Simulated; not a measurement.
# Timings for CH3NTe: PBE, CCSD(T) and more

CH3NTe has 6 atoms, and is taken here as neutral and with spin multiplicity 1. A run at the CCSD(T)/def2-TZVPP level (154 basis functions) took 40 s, on 2 threads of an Arm Neoverse V1. Every run below took under a minute.

Neighbour distances include: N–Te 2.08 Å, C–N 1.29 Å, Te–H 1.67 Å, N–H 1.02 Å. Single points, run with an electronic-structure code. Settings: def2-TZVPP (154 functions); core potential. Each run used 2 threads of an Arm Neoverse V1.

| Method | Energy (hartree) | Correlation energy (hartree) | HOMO–LUMO gap (eV) | Wall time | Notes |
| --- | --- | --- | --- | --- | --- |
| PBE-D4 | −362.49656 | – | – | 1.6 s |  |
| r²SCAN-D4 | −362.66229 | – | – | 3.2 s |  |
| B3LYP-D4 | −362.71611 | – | – | 2.1 s |  |
| PBE0-D4 | −362.51298 | – | 4.13 | 2.0 s |  |
| ωB97M-V | −362.54595 | – | – | 7.0 s |  |
| CCSD(T) | −361.83988 | −0.84571 | – | 40 s | 6 frozen orbitals |

With matching settings and hardware, r²SCAN-D4 took about 2.1 times as long as PBE-D4, ωB97M-V about 4.5 times and CCSD(T) about 26 times.

The CCSD(T) run was launched with `dft run in.yaml --threads 2 --pin off --events-out ev --progress --plain --max-ram 4352MiB`.

Each time is the wall time of a single run on a shared host, where other jobs can slow it. The program was a development build of December 2026, and later builds may differ in speed. Unless noted, its times include a search for a lower state from other starts. The results hold for the settings shown, and need not be converged.
